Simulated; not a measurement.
# How long does HSE06 take for Li32Br31?

The system is a supercell of composition Li32Br31. A run at the HSE06 level (63 atoms, 1×1×1 shifted k mesh) took 20 s, on one NVIDIA GB200 GPU and 8 threads of an Arm Neoverse V2.

Cell: 63 atoms, edges of 10.823 Å, angles of 90°, 20.12 Å³ per atom. Single point with forces, populations and analysis of states, run with an electronic-structure code. Settings: plane waves to 420 eV with PAW; a 1×1×1 shifted k mesh; spin-polarised; symmetry off. HSE06 took 20 s on one NVIDIA GB200 GPU and 8 threads of an Arm Neoverse V2. Result: largest force 0.041 eV/Å.

At one k point in this cell, the results of HSE06 may be off.

Starting cell: 63 atoms, edges of 10.823 Å, angles of 90°, 20.12 Å³ per atom. Its atoms' positions may differ from those above. Relaxation of the atoms, computed with an electronic-structure code. Further output: populations. Settings: plane waves to 420 eV with PAW; a 1×1×1 shifted k mesh; spin-polarised; symmetry off. PBEsol took 3.4 s on one NVIDIA GB200 GPU and 8 threads of an Arm Neoverse V2. Result: gap 1.07 eV, net moment 1.00 μB.

The HSE06 run was launched with `dft run in.yaml --threads 8 --pin off --max-ram 118750MiB --runs-dir r --events-out ev --progress --plain --backend cuda --devices 0, --max-vram 170GiB`.

Each time is the wall time of a single run on a shared host, where other jobs can slow it. Other jobs may have used the GPU too. The program was a development build of December 2026, and later builds may differ in speed. With spin, its times can include a search for a lower state. Gaps lie between the cell's highest filled and lowest empty level on the k mesh. The results hold for the settings shown, and need not be converged.
